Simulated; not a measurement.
How long does PBE-QIDH take for Ni2Br4?

Ni2Br4 has 6 atoms, and is taken here as neutral and with spin multiplicity 3, which need not be its ground state. A run at the PBE-QIDH/def2-TZVP level (282 basis functions) needed 3.6 min, on 4 threads of an Intel Xeon Platinum 8559C (Emerald Rapids), building on an earlier run. Every run below took under five minutes.

Neighbour distances: Ni–Br 2.22 to 2.42 Å. Single points, run with an electronic-structure code. Settings: def2-TZVP (282 functions); unrestricted; no search from other starts; started from an earlier run. Hardware for each run: 4 threads of an Intel Xeon Platinum 8559C (Emerald Rapids).

Method      Energy (hartree)  Wall time  Notes
PBE-D4      −13311.52581      17 s
r²SCAN-D4   −13313.45343      66 s
PBE0-D4     −13311.85487      1.9 min
r²SCANh-D4  −13313.40334      2.6 min
PBE-QIDH    −13310.21708      3.6 min    46 frozen orbitals

No ratio to PBE-D4 is drawn for the higher levels, because of a start from an earlier run. ⟨S²⟩ of the unrestricted determinant reaches 2.97, against 2.00 for a pure spin state.

The PBE-QIDH run was launched with:
    dft run in.yaml --threads 4 --pin off --events-out ev --progress --plain --max-ram 8704MiB

Each time is the wall time of a single run on a shared host, where other jobs can slow it. The times of the program are those of a development build of December 2026. The results hold for the settings shown, and need not be converged.
